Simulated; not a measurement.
# The cost of calculations on SnSi2H3F

SnSi2H3F (SMILES F[SiH2][SiH]=[Sn]) has 7 atoms, and is taken here as neutral and with spin multiplicity 1. A run at the CCSD(T)/def2-SVP level (91 basis functions) needed 6.6 s, on 1 thread of an Intel Xeon 6975P-C (Granite Rapids). Every run below took under ten seconds.

Neighbour distances: Sn–Si 2.45 Å, Si–Si 2.30 Å, Si–F 1.70 Å, Si–H 1.49 Å. Single points, run with an electronic-structure code. Settings: core potential. Each run used 1 thread of an Intel Xeon 6975P-C (Granite Rapids).

| Method | Basis | Energy (hartree) | Correlation energy (hartree) | HOMO–LUMO gap (eV) | Dipole (D) | Wall time | Notes |
| --- | --- | --- | --- | --- | --- | --- | --- |
| PBE0 | def2-TZVPD (209 functions) | −894.68659 | – | 2.88 | 0.61 | 8.4 s | also forces |
| MP2 | def2-TZVPP (207 functions) | −893.27695 | −0.79538 | – | – | 7.5 s | 15 frozen orbitals |
| CCSD(T) | def2-SVP (91 functions) | −892.67141 | −0.52822 | – | – | 6.6 s | 15 frozen orbitals |

No ratio to PBE0/def2-TZVPD is drawn for MP2/def2-TZVPP or CCSD(T)/def2-SVP, since the runs differ in settings.

Another geometry was used too. Neighbour distances: Sn–Si 2.42 Å, Si–Si 2.30 Å, Si–F 1.62 Å, Si–H 1.46 to 1.48 Å. Single point, run with an electronic-structure code. Settings: def2-SVP (91 functions); no search from other starts; core potential. r²SCAN-D4 took 1.5 s on 1 thread of an Intel Xeon 6975P-C (Granite Rapids). Result: energy −894.65968 hartree, HOMO–LUMO gap 0.97 eV.

The CCSD(T)/def2-SVP run was launched with `dft run input.yaml --threads 1 --pin off --max-ram 2610MiB --events-out events.jsonl --progress --plain --runs-dir runs`.

Each time is the wall time of a single run on a shared host, where other jobs can slow it. The times of the program are those of a development build of December 2026. Unless noted, its times include a search for a lower state from other starts. Results belong to these settings; their convergence is not shown here.
